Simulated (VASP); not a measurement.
# PrCrO3 at 3 levels of theory: results, times and hardware

The system is a crystal of composition PrCrO3. A run at the r²SCAN level (5 atoms, 5×5×5 k mesh) took 7.0 min in VASP, with 1 MPI rank on an AMD EPYC (Zen 5). Every run below took under ten minutes.

Cell: 5 atoms, space group Pm-3m, edges of 3.890 Å, angles of 90°, 11.77 Å³ per atom. Single points, run with VASP 6.6.1. Settings: a 5×5×5 k mesh.
- LDA+U (plane waves to 600 eV with PAW (Cr_pv, O, Pr); U = 4 eV on Pr, 4 eV on Cr; no spin polarisation): 45 s with 1 MPI rank on an AMD EPYC (Zen 5); no gap, pressure −19.0 GPa
- PBE+U (plane waves to 600 eV with PAW (Cr_pv, O, Pr); U = 4 eV on Pr, 4 eV on Cr; spin-polarised; also populations): 2.6 min with 1 MPI rank on an Intel Xeon Platinum 8488C (Sapphire Rapids); no gap, pressure 1.3 GPa, net moment 0.86 μB
- r²SCAN (plane waves to 800 eV with PAW (Cr_pv, O, Pr); spin-polarised; also populations): 7.0 min with 1 MPI rank on an AMD EPYC (Zen 5); no gap, pressure −6.5 GPa, net moment 5.00 μB

No ratio to PBE+U is drawn for r²SCAN, since the runs differ in hardware and settings. The time of r²SCAN includes a first step with PBE, which took 2.7 min.

Each step of the r²SCAN run was launched with `mpirun -np 1 vasp_std > vasp.out`.

Times are wall-clock times, each measured once on a shared host, where other jobs can slow it. Some runs may not have reached the lowest state. Results belong to these settings; their convergence is not shown here.
